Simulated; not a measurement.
# What HF and r²SCAN cost for CH2FGaGe

CH2FGaGe has 6 atoms, and is taken here as neutral and with spin multiplicity 1. A run at the r²SCAN-D4/def2-SVP level (102 basis functions) needed 0.99 s, on 2 threads of an Intel Xeon 6975P-C (Granite Rapids). Every run below took under ten seconds.

Neighbour distances: Ga–F 1.92 Å, Ge–C 1.83 Å, C–H 1.09 Å. No bond of normal length joins CH2Ge and GaF, which come within 2.47 Å. Single points, computed with an electronic-structure code. Each one ran with 2 threads of an Intel Xeon 6975P-C (Granite Rapids).

| Method | Basis | Energy (hartree) | HOMO–LUMO gap (eV) | Wall time | Notes |
| --- | --- | --- | --- | --- | --- |
| r²SCAN-D4 | def2-SVP (102 functions) | −4140.31114 | 3.05 | 0.99 s | no search from other starts |
| HF | STO-3G (48 functions) | −4089.07272 | – | 0.77 s |  |

No cost ratio is given, since the runs differ in settings.

The r²SCAN-D4/def2-SVP run was launched with `dft run input.yaml --threads 2 --pin off --max-ram 4350MiB --events-out events.jsonl --progress --plain --runs-dir runs`.

Each time is the wall time of a single run on a shared host, where other jobs can slow it. The program was a development build of December 2026, and later builds may differ in speed. Unless noted, its times include a search for a lower state from other starts. Results belong to these settings; their convergence is not shown here.
